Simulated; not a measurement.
# What BLYP and CCSD(T) cost for CHBrClN

CHBrClN (SMILES N=C(Cl)Br) has 5 atoms, and is taken here as neutral and with spin multiplicity 1. A run at the CCSD(T)/def2-TZVPP level (166 basis functions) finished in 24 s, on 2 threads of an Arm Neoverse V1.

Neighbour distances: C–Br 1.91 Å, C–Cl 1.71 Å, C–N 1.24 Å, N–H 1.02 Å. Single points, run with an electronic-structure code. Each one ran with 2 threads of an Arm Neoverse V1.

| Method | Basis | Energy (hartree) | Correlation energy (hartree) | HOMO–LUMO gap (eV) | Dipole (D) | Wall time | Notes |
| --- | --- | --- | --- | --- | --- | --- | --- |
| BLYP-D4 | def2-TZVPP (166 functions) | −3127.86015 | – | 4.98 | – | 2.1 s |  |
| revPBE-D4 | def2-TZVPP (166 functions) | −3127.53771 | – | 5.03 | – | 1.9 s |  |
| B97M-V | def2-TZVPP (166 functions) | −3127.25664 | – | 5.80 | – | 9.0 s |  |
| r²SCAN-D4 | def2-TZVPP (166 functions) | −3127.75315 | – | 5.50 | 1.08 | 5.5 s | also forces |
| HSE06-D4 | def2-TZVPP (166 functions) | −3127.28676 | – | 6.66 | – | 3.3 s |  |
| PBE0-D4 | def2-TZVPP (166 functions) | −3127.29464 | – | 7.45 | – | 3.1 s |  |
| ωB97X-V | def2-TZVPP (166 functions) | −3127.51072 | – | 12.16 | – | 7.5 s |  |
| B2PLYP | def2-TZVPP (166 functions) | −3127.26047 | – | – | – | 5.5 s | 16 frozen orbitals |
| MP2 | def2-QZVPP (303 functions) | −3126.08743 | −1.18645 | – | – | 17 s | 16 frozen orbitals |
| RPA@PBE | def2-TZVPP (166 functions) | −3126.05083 | −1.26853 | – | – | 4.0 s | 16 frozen orbitals |
| CCSD(T) | def2-TZVPP (166 functions) | −3125.71878 | −0.88395 | – | – | 24 s | 16 frozen orbitals |

On like hardware and at like settings, B2PLYP/def2-TZVPP took about 2.6 times as long as BLYP-D4/def2-TZVPP, RPA@PBE/def2-TZVPP about 1.9 times and CCSD(T)/def2-TZVPP about 11 times. No ratio to BLYP-D4/def2-TZVPP is drawn for r²SCAN-D4/def2-TZVPP or MP2/def2-QZVPP, since the runs differ in settings.

The CCSD(T)/def2-TZVPP run was launched with `dft run in.yaml --threads 2 --pin off --events-out ev --progress --plain --max-ram 4352MiB`.

Each time is the wall time of a single run on a shared host, where other jobs can slow it. The program was a development build of December 2026, and later builds may differ in speed. Unless noted, its times include a search for a lower state from other starts. Results belong to these settings; their convergence is not shown here.
